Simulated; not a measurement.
Timings for C3H6BN: PBE, PBE0 and more

C3H6BN has 11 atoms, and is taken here with a charge of −1 and with spin multiplicity 2. A run at the PBE0-D4/def2-TZVPD level (239 basis functions) took 5.5 s, on 4 threads of an Arm Neoverse V2, building on an earlier run. Every run below took under ten seconds.

Neighbour distances: C–N 1.18 Å, B–C 1.56 to 1.57 Å, C–H 1.11 to 1.12 Å. Single points, computed with an electronic-structure code. Settings: def2-TZVPD (239 functions); unrestricted; no search from other starts; started from an earlier run. Each run used 4 threads of an Arm Neoverse V2.

Method     Energy (hartree)  Wall time
PBE-D4     −197.36053        4.2 s
r²SCAN-D4  −197.50317        8.0 s
PBE0-D4    −197.37869        5.5 s

No ratio to PBE-D4 is drawn for r²SCAN-D4 or PBE0-D4, because of a start from an earlier run. The highest filled level lies above zero in at least one run, where the extra charge is then held only by the finite basis.

The PBE0-D4 run was launched with:
    dft run in.yaml --threads 4 --pin off --events-out ev --progress --plain --max-ram 3916MiB

Each time is the wall time of a single run on a shared host, where other jobs can slow it. The program was a development build of December 2026, and later builds may differ in speed. Results belong to these settings; their convergence is not shown here.
